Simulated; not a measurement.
What HF and r²SCAN cost for K2GeAsH3

K2GeAsH3 has 7 atoms, and is taken here as neutral and with spin multiplicity 1. A run at the r²SCAN-D4/def2-SVP level (127 basis functions) needed 6.3 s, on 2 threads of an Intel Xeon at 2.5 GHz (Skylake/Cascade Lake). Every run below took under ten seconds.

Neighbour distances include: Ge–As 2.29 Å, K–As 3.27 Å, K–Ge 3.13 to 3.27 Å, K–K 3.72 Å. No bond of normal length joins K2GeAsH2 and H, which come within 1.97 Å. Single points, run with an electronic-structure code. Hardware for each run: 2 threads of an Intel Xeon at 2.5 GHz (Skylake/Cascade Lake).

Method     Basis                     Energy (hartree)  Wall time  Notes
r²SCAN-D4  def2-SVP (127 functions)  −5513.73514       6.3 s      no search from other starts
HF         STO-3G (65 functions)     −5448.85422       1.4 s

No cost ratio is given, since the runs differ in settings.

The r²SCAN-D4/def2-SVP run was launched with:
    dft run input.yaml --threads 2 --pin off --max-ram 4350MiB --events-out events.jsonl --progress --plain --runs-dir runs

Times are wall-clock times, each measured once on a shared host, where other jobs can slow it. The times of the program are those of a development build of December 2026. Unless noted, its times include a search for a lower state from other starts. Results belong to these settings; their convergence is not shown here.
